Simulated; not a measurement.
# How long does B3LYP take for C7H8O2S?

C7H8O2S (SMILES COC(=O)Cc1cccs1) has 18 atoms, and is taken here as neutral and with spin multiplicity 1. A run at the B3LYP-D4/def2-TZVPP level (433 basis functions) finished in 4.3 s, on 8 threads of an Intel Xeon Platinum 8488C (Sapphire Rapids).

Neighbour distances: C–S 1.71 Å, C–O 1.20 to 1.43 Å, C–C 1.36 to 1.51 Å, C–H 1.08 to 1.10 Å. Single points, run with an electronic-structure code. Settings: def2-TZVPP (433 functions). Each run used 8 threads of an Intel Xeon Platinum 8488C (Sapphire Rapids).
- LDA: 1.9 s; energy −815.45579 hartree
- PBE-D4: 2.6 s; energy −819.72267 hartree
- r²SCAN-D4: 4.2 s; energy −820.12895 hartree
- B3LYP-D4: 4.3 s; energy −820.42856 hartree
- PBE0-D4: 4.2 s; energy −819.77333 hartree
- ωB97M-V: 9.1 s; energy −820.20706 hartree

With matching settings and hardware, r²SCAN-D4 took about 1.6 times as long as PBE-D4, and ωB97M-V about 3.5 times.

The B3LYP-D4 run was launched with `dft run input.yaml --threads 8 --pin off --max-ram 22528MiB --backend cpu --events-out ev --progress --plain --runs-dir out`.

Each time is the wall time of a single run on a shared host, where other jobs can slow it. The times of the program are those of a development build of December 2026. Unless noted, its times include a search for a lower state from other starts. Results belong to these settings; their convergence is not shown here.
